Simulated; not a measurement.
# How long does PBE0 take for BNH3Cl?

BNH3Cl has 6 atoms, and is taken here as neutral and with spin multiplicity 1. A geometry optimisation at the PBE0/6-31G* level (55 basis functions) took 42 s, on 1 thread of an Intel Xeon Platinum 8175M (Skylake).

Neighbour distances at the start: B–Cl 1.74 Å, N–H 1.02 to 1.03 Å. No bond of normal length joins BCl and NH3, which come within 2.40 Å. Geometry optimisation, run with an electronic-structure code. Settings: 6-31G* (55 functions). PBE0 took 42 s on 1 thread of an Intel Xeon Platinum 8175M (Skylake). Result: energy −541.26718 hartree, dipole 6.03 D.

Neighbour distances at the start: B–Cl 1.77 Å, N–H 1.02 to 1.04 Å. No bond of normal length joins BCl and NH3, which come within 2.39 Å. Geometry optimisation, run with an electronic-structure code. Settings: 6-31G* (55 functions). PBE took 8.3 s on 1 thread of an Arm Neoverse V2. Result: energy −541.20763 hartree, dipole 1.57 D.

The PBE0 run was launched with `dft run input.yaml --threads 1 --pin off --max-ram 2048MiB --backend cpu --events-out ev --progress --plain --runs-dir out`.

Each time is the wall time of a single run on a host shared with other jobs, which makes it rough. The times of the program are those of a development build of December 2026. Unless noted, its times include a search for a lower state from other starts. Results belong to these settings; their convergence is not shown here.
